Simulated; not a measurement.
What PBE and r²SCAN cost for OsSi2

The system is a crystal of composition OsSi2. A relaxation of cell and atoms at the r²SCAN level (6 atoms, 6×6×2 k mesh) took 48 s, on 1 thread of an Arm Neoverse V2.

Starting cell: 6 atoms, space group P6_3/mmc, edges of 2.903, 2.903 and 11.291 Å, angles of 90°, 90° and 120°, 13.73 Å³ per atom. Relaxations of cell and atoms, computed with an electronic-structure code. Settings: a 6×6×2 k mesh; no spin polarisation. Each one ran with 1 thread of an Arm Neoverse V2.

Method  Basis        Relaxed volume (Å³/atom)  Gap (eV)  Wall time
PBE     PAW, 420 eV  14.33                     none      11 s
r²SCAN  PAW, 500 eV  13.95                     none      48 s

No ratio is drawn from the two times, since the runs differ in settings.

The r²SCAN run was launched with:
    dft run input.yaml --threads 1 --pin off --max-ram 3072MiB --backend cpu --events-out ev --progress --plain --runs-dir out

Times are wall-clock times, each measured once on a shared host, where other jobs can slow it. The times of the program are those of a development build of December 2026. The results hold for the settings shown, and need not be converged.
